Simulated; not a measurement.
# How long does RPA@PBE take for C32H18O8?

C32H18O8 (SMILES c1coc(-c2ccc(-c3ccc(-c4ccc(-c5ccc(-c6ccc(-c7ccc(-c8ccco8)o7)o6)o5)o4)o3)o2)c1) has 58 atoms, and is taken here as neutral and with spin multiplicity 1. A run at the RPA@PBE/def2-SVP level (650 basis functions) finished in 17 s, on one NVIDIA H100 GPU and 2 threads of an AMD EPYC 7R13 (Zen 3), building on an earlier run. Every run below took under a minute.

Neighbour distances: C–O 1.36 to 1.37 Å, C–C 1.38 to 1.44 Å, C–H 1.09 to 1.10 Å. Single points, computed with an electronic-structure code. Each one ran with one NVIDIA H100 GPU and 2 threads of an AMD EPYC 7R13 (Zen 3).

| Method | Basis | Energy (hartree) | Correlation energy (hartree) | HOMO–LUMO gap (eV) | Dipole (D) | Wall time | Notes |
| --- | --- | --- | --- | --- | --- | --- | --- |
| PBE-D4 | def2-SVP (650 functions) | −1828.58847 | – | 1.64 | 0.25 | 12 s | no search from other starts; density fitting; started from an earlier run; also forces |
| r²SCAN-D4 | def2-SVP (650 functions) | −1829.63827 | – | 1.74 | – | 9.5 s | no search from other starts; density fitting; started from an earlier run |
| HF | 6-31G (396 functions) | −1820.18378 | – | 7.30 | – | 8.0 s | no search from other starts |
| B3LYP-D4 | 6-31G (396 functions) | −1831.46286 | – | 2.72 | – | 13 s | no search from other starts |
| PBE0-D4 | def2-SVP (650 functions) | −1828.62057 | – | 2.91 | 0.25 | 11 s | no search from other starts; density fitting; started from an earlier run; also forces |
| MP2 | def2-SVP (650 functions) | −1825.17387 | −5.58372 | – | – | 39 s | 40 frozen orbitals; no search from other starts; started from an earlier run |
| RPA@PBE | def2-SVP (650 functions) | −1827.67052 | −8.39432 | – | – | 17 s | 40 frozen orbitals; no search from other starts; started from an earlier run |
| CCSD | STO-3G (218 functions) | −1800.72675 | −2.62308 | – | – | 44 s | no frozen orbitals |

No ratio to PBE-D4/def2-SVP is drawn for the higher levels, because of different settings or a start from an earlier run.

The RPA@PBE/def2-SVP run was launched with `dft run in.yaml --threads 2 --pin off --events-out ev --progress --plain --max-ram 32768MiB --backend cuda --devices 0, --max-vram 18GiB`.

Times are wall-clock times, each measured once on a shared host, where other jobs can slow it. Other jobs may have used the GPU too. The program was a development build of December 2026, and later builds may differ in speed. Unless noted, its times include a search for a lower state from other starts. The results hold for the settings shown, and need not be converged.
